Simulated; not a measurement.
How long does PBE0 take for CH5KOSi?

CH5KOSi has 9 atoms, and is taken here as neutral and with spin multiplicity 3, which need not be its ground state. A run at the PBE0/def2-TZVPD level (201 basis functions) finished in 81 s, on 2 threads of an Arm Neoverse V1. Every run below took under five minutes.

Neighbour distances include: K–Si 3.89 Å, K–O 2.27 Å, Si–O 1.62 Å, Si–C 1.90 Å. Single point, computed with an electronic-structure code. Settings: def2-TZVPD (201 functions); unrestricted. PBE0 took 81 s on 2 threads of an Arm Neoverse V1. Result: energy −1005.32155 hartree.

Another geometry was used too. Neighbour distances include: K–Si 3.89 Å, K–O 2.28 Å, Si–O 1.61 Å, Si–C 1.90 Å. Single point, run with an electronic-structure code. Settings: def2-SVP (95 functions); unrestricted; no search from other starts. r²SCAN-D4 took 13 s on 2 threads of an Arm Neoverse V1. Result: energy −1005.30563 hartree.

The PBE0/def2-TZVPD run was launched with:
    dft run input.yaml --threads 2 --pin off --max-ram 4350MiB --events-out events.jsonl --progress --plain --runs-dir runs

Times are wall-clock times, each measured once on a host shared with other jobs, which makes it rough. The times of the program are those of a development build of December 2026. Unless noted, its times include a search for a lower state from other starts. Results belong to these settings; their convergence is not shown here.
